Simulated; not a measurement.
# How long does r²SCAN take for C4H8NPSi2?

C4H8NPSi2 (SMILES C#C[SiH]1N[SiH](C=C)P1) has 16 atoms, and is taken here as neutral and with spin multiplicity 1. A run at the r²SCAN-D4/def2-SVP level (164 basis functions) needed 2.9 s, on 4 threads of an Arm Neoverse V2.

Neighbour distances include: Si–P 2.27 Å, Si–N 1.74 Å, Si–C 1.85 to 1.88 Å, C–C 1.20 to 1.32 Å. Single points, computed with an electronic-structure code. Each run used 4 threads of an Arm Neoverse V2.

| Method | Basis | Energy (hartree) | Wall time | Notes |
| --- | --- | --- | --- | --- |
| r²SCAN-D4 | def2-SVP (164 functions) | −1131.65821 | 2.9 s | no search from other starts |
| HF | STO-3G (60 functions) | −1116.09614 | 0.29 s |  |

No cost ratio is given, since the runs differ in settings.

The r²SCAN-D4/def2-SVP run was launched with `dft run input.yaml --threads 4 --pin off --max-ram 7830MiB --events-out events.jsonl --progress --plain --runs-dir runs`.

Times are wall-clock times, each measured once on a shared host, where other jobs can slow it. The times of the program are those of a development build of December 2026. Unless noted, its times include a search for a lower state from other starts. Results belong to these settings; their convergence is not shown here.
